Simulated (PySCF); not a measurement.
# C5H7F3O at 3 levels of theory: results, times and hardware

C5H7F3O (SMILES FC(F)C1CCOC1F) has 16 atoms, and is taken here as neutral and with spin multiplicity 1. An NMR calculation at the PBE0/pcSseg-1 level (188 basis functions) finished in 28 s in PySCF, on 1 thread of an Arm Neoverse V1. Every run below took under a minute.

Neighbour distances: C–F 1.35 to 1.39 Å, C–O 1.36 to 1.43 Å, C–C 1.52 to 1.54 Å, C–H 1.09 to 1.10 Å. NMR calculations, computed with PySCF 2.14.0 (with in-house routines). Settings: density fitting. Hardware for each run: 1 thread of an Arm Neoverse V1.
- BP86 (pcSseg-1, 188 functions; continuum solvent, dimethylsulfoxide): 22 s; mean C shielding 99.9 ppm, mean H shielding 27.45 ppm, HOMO–LUMO gap 7.76 eV
- B97-2 (pcseg-1, 161 functions): 21 s; mean C shielding 115.6 ppm, mean H shielding 28.03 ppm, HOMO–LUMO gap 9.53 eV
- PBE0 (pcSseg-1, 188 functions; also field gradients): 28 s; mean C shielding 108.2 ppm, mean H shielding 27.75 ppm, HOMO–LUMO gap 9.75 eV

No ratio to BP86/pcSseg-1 is drawn for B97-2/pcseg-1 or PBE0/pcSseg-1, since the runs differ in settings.

Times are wall-clock times, each measured once on a shared host, where other jobs can slow it. The results hold for the settings shown, and need not be converged.
